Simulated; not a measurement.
How long does CCSD(T) take for C2H8NO2Ti?

C2H8NO2Ti has 14 atoms, and is taken here as neutral and with spin multiplicity 2. A run at the CCSD(T)/def2-TZVPP level (331 basis functions) took 42 s, on one NVIDIA H100 GPU and 2 threads of an AMD EPYC 7R13 (Zen 3). Every run below took under a minute.

Neighbour distances include: Ti–O 1.79 Å, Ti–N 1.89 Å, C–O 1.38 Å, C–N 1.44 Å. Single points, computed with an electronic-structure code. Settings: unrestricted. Each run used one NVIDIA H100 GPU and 2 threads of an AMD EPYC 7R13 (Zen 3).

Method   Basis                       Energy (hartree)  Correlation energy (hartree)  Wall time  Notes
PBE      def2-TZVP (248 functions)   −1135.37373       –                             4.1 s
r²SCAN   def2-TZVP (248 functions)   −1135.74482       –                             3.1 s
B3LYP    def2-TZVP (248 functions)   −1135.95260       –                             6.0 s
PBE0     def2-TZVP (248 functions)   −1135.39553       –                             3.8 s
ωB97M-V  def2-TZVP (248 functions)   −1135.74214       –                             16 s
B2PLYP   def2-TZVP (248 functions)   −1135.44802       –                             9.5 s      14 frozen orbitals
MP2      def2-QZVPP (618 functions)  −1134.50237       −1.23980                      13 s       14 frozen orbitals
CCSD(T)  def2-TZVPP (331 functions)  −1134.47909       −1.24570                      42 s       14 frozen orbitals

No ratio to PBE/def2-TZVP is drawn for the higher levels, because of different settings or searches for a lower state.

The CCSD(T)/def2-TZVPP run was launched with:
    dft run in.yaml --threads 2 --pin off --events-out ev --progress --plain --max-ram 34560MiB --backend cuda --devices 0, --max-vram 37GiB

Times are wall-clock times, each measured once on a host shared with other jobs, which makes it rough. Other jobs may have used the GPU too. The program was a development build of December 2026, and later builds may differ in speed. Unless noted, its times include a search for a lower state from other starts. The results hold for the settings shown, and need not be converged.
